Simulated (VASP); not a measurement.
What LDA and r²SCAN cost for MgZn3

The system is a crystal of composition MgZn3. A relaxation of cell and atoms at the r²SCAN level (4 atoms, 11×11×11 k mesh) needed 21 min in VASP, with 1 MPI rank on an AMD EPYC (Zen 5).

Starting cell: 4 atoms, space group Fm-3m, edges of 4.455 Å, angles of 60°, 15.63 Å³ per atom. Relaxations of cell and atoms, computed with VASP 6.6.1. Settings: no spin polarisation.

Method  Basis                 k mesh    Relaxed volume (Å³/atom)  Gap (eV)  Wall time  Hardware
LDA     PAW (Mg, Zn), 600 eV  12×12×12  14.71                     none      3.6 min    1 MPI rank, Intel Xeon
r²SCAN  PAW (Mg, Zn), 660 eV  11×11×11  15.54                     none      21 min     1 MPI rank, AMD EPYC (Zen 5)

No cost ratio is given, since the runs differ in hardware and settings. The time of r²SCAN includes a first relaxation with PBE, which took 4.8 min.

Each step of the r²SCAN run was launched with:
    mpirun -np 1 vasp_std > vasp.out

Each time is the wall time of a single run on a host shared with other jobs, which makes it rough. The results hold for the settings shown, and need not be converged.
